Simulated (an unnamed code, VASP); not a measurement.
# Ge8Si8 at 3 levels of theory: results, times and hardware

The system is an interface cell of composition Ge8Si8. A run at the HSE06 level (16 atoms, 4×4×1 k mesh) needed 15 s in the unnamed code, on one NVIDIA H100 GPU and 4 threads of an AMD EPYC 7R13 (Zen 3).

Cell: 16 atoms, edges of 3.842, 3.842 and 22.518 Å, angles of 90°. Single points with forces, populations and analysis of states, run with the unnamed code. Settings: a 4×4×1 k mesh; no spin polarisation. Hardware for each run: one NVIDIA H100 GPU and 4 threads of an AMD EPYC 7R13 (Zen 3).

| Method | Basis | Gap (eV) | Largest force (eV/Å) | Wall time | Notes |
| --- | --- | --- | --- | --- | --- |
| r²SCAN | PAW, 500 eV | 0.39 | 0.036 | 3.6 s |  |
| HSE06 | PAW, 420 eV | 0.75 | 0.006 | 15 s | also fields on a grid |

No ratio is drawn from the two times, since the runs differ in settings.

The cell is the same as above. Single points with forces and stress, computed with VASP 6.6.1. Settings: no spin polarisation. Each one ran with 1 MPI rank on an AMD EPYC (Zen 5).

| Method | Basis | k mesh | Gap (eV) | Largest force (eV/Å) | Notes |
| --- | --- | --- | --- | --- | --- |
| PBEsol | PAW (Ge_d, Si), 410 eV | 6×6×1 | 0.15 | 0.005 |  |
| r²SCAN | PAW (Ge_d, Si), 450 eV | 4×4×1 | 0.40 | 0.018 | also fields on a grid |

The HSE06 run was launched with `dft run in.yaml --threads 4 --pin off --max-ram 42750MiB --runs-dir r --events-out ev --progress --plain --backend cuda --devices 0, --max-vram 37GiB`.

Each time is the wall time of a single run on a shared host, where other jobs can slow it. Other jobs may have used the GPU too. The times of the unnamed code are those of a development build of December 2026. Gaps lie between the cell's highest filled and lowest empty level on the k mesh. Results belong to these settings; their convergence is not shown here.
